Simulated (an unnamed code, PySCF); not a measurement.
# Timings for C3H9BN2: r²SCAN and more

C3H9BN2 (SMILES NBNC1CC1) has 15 atoms, and is taken here as neutral and with spin multiplicity 1. An NMR calculation at the PBE0/pcSseg-1 level (147 basis functions) finished in PySCF.

Neighbour distances include: C–N 1.43 Å, C–C 1.50 Å, B–N 1.40 to 1.41 Å, N–H 1.00 to 1.01 Å. Single points, run with the unnamed code. Each one ran with 2 threads of an Intel Xeon at 2.7 GHz.

| Method | Basis | Energy (hartree) | Wall time | Notes |
| --- | --- | --- | --- | --- |
| r²SCAN-D4 | def2-SVP (129 functions) | −253.79632 | 2.6 s | no search from other starts |
| HF | STO-3G (39 functions) | −249.35670 | 0.32 s |  |

No ratio is drawn from the two times, since the runs differ in settings.

Another geometry was used too. Neighbour distances include: C–N 1.42 Å, B–N 1.40 to 1.41 Å, C–C 1.50 to 1.51 Å, N–H 1.00 to 1.01 Å. NMR calculation, computed with PySCF 2.14.0 (with in-house routines). Settings: pcSseg-1 (147 functions); density fitting; PBE0. Result: mean C shielding 171.6 ppm, mean H shielding 30.13 ppm, HOMO–LUMO gap 7.50 eV.

The r²SCAN-D4/def2-SVP run was launched with `dft run input.yaml --threads 2 --pin off --max-ram 4350MiB --events-out events.jsonl --progress --plain --runs-dir runs`.

Each time is the wall time of a single run on a host shared with other jobs, which makes it rough. The times of the unnamed code are those of a development build of December 2026. Unless noted, its times include a search for a lower state from other starts. The results hold for the settings shown, and need not be converged.
